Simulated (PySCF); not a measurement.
C5H11BFP at 2 levels of theory: results, times and hardware

C5H11BFP (SMILES C=C[B-](F)([PH3+])C(=C)C) has 19 atoms, and is taken here as neutral and with spin multiplicity 1. A run at the PBE0/def2-SVP level (171 basis functions) took 13 s in PySCF, on 1 thread of an Arm Neoverse V1. Every run below took under a minute.

Neighbour distances include: B–P 2.11 Å, B–F 1.40 Å, C–C 1.32 to 1.50 Å, B–C 1.59 to 1.60 Å. Single point, run with PySCF 2.14.0 (with in-house routines). Settings: def2-SVP (171 functions); density fitting; continuum solvent, acetonitrile. PBE0 took 13 s on 1 thread of an Arm Neoverse V1. Result: energy −662.35379 hartree, HOMO–LUMO gap 6.90 eV, dipole 5.01 D.

The geometry is the same as above. NMR calculation with field gradients, run with PySCF 2.14.0 (with in-house routines). Settings: pcSseg-1 (198 functions); density fitting; continuum solvent, acetonitrile. KT2 took 33 s on 1 thread of an Arm Neoverse V1. Result: mean C shielding 74.2 ppm, mean H shielding 27.58 ppm, HOMO–LUMO gap 4.77 eV.

Each time is the wall time of a single run on a host shared with other jobs, which makes it rough. The results hold for the settings shown, and need not be converged.
